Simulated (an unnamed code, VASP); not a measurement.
What r²SCAN cost for Hf5S8

The system is a slab of composition Hf5S8. A relaxation of the atoms at the r²SCAN-D3(BJ) level (13 atoms, 2×2×1 k mesh) took 2.5 min in the unnamed code, on 4 threads of an Intel Xeon 6975P-C (Granite Rapids).

Starting cell: 13 atoms, edges of 7.300, 7.300 and 14.900 Å, angles of 90°, 90° and 120°. Relaxation of the atoms, run with the unnamed code. Further output: fields on a grid. Settings: plane waves to 500 eV with PAW; a 2×2×1 k mesh; no spin polarisation. r²SCAN-D3(BJ) took 2.5 min on 4 threads of an Intel Xeon 6975P-C (Granite Rapids). Result: gap 0.17 eV.

Starting cell: 13 atoms, edges of 7.300, 7.300 and 14.900 Å, angles of 90°, 90° and 120°. Its atoms' positions may differ from those above. Relaxation of the atoms, computed with VASP 6.6.1. Settings: plane waves to 450 eV with PAW (Hf_pv, S); a 2×2×1 k mesh; no spin polarisation; LDA. Result: no gap.

The r²SCAN-D3(BJ) run was launched with:
    dft run input.yaml --threads 4 --pin off --max-ram 10240MiB --backend cpu --events-out ev --progress --plain --runs-dir out

Times are wall-clock times, each measured once on a host shared with other jobs, which makes it rough. The unnamed code was a development build of December 2026, and later builds may differ in speed. Gaps lie between the cell's highest filled and lowest empty level on the k mesh. The 2×2×1 mesh is coarse, and a denser one would cost more. Results belong to these settings; their convergence is not shown here.
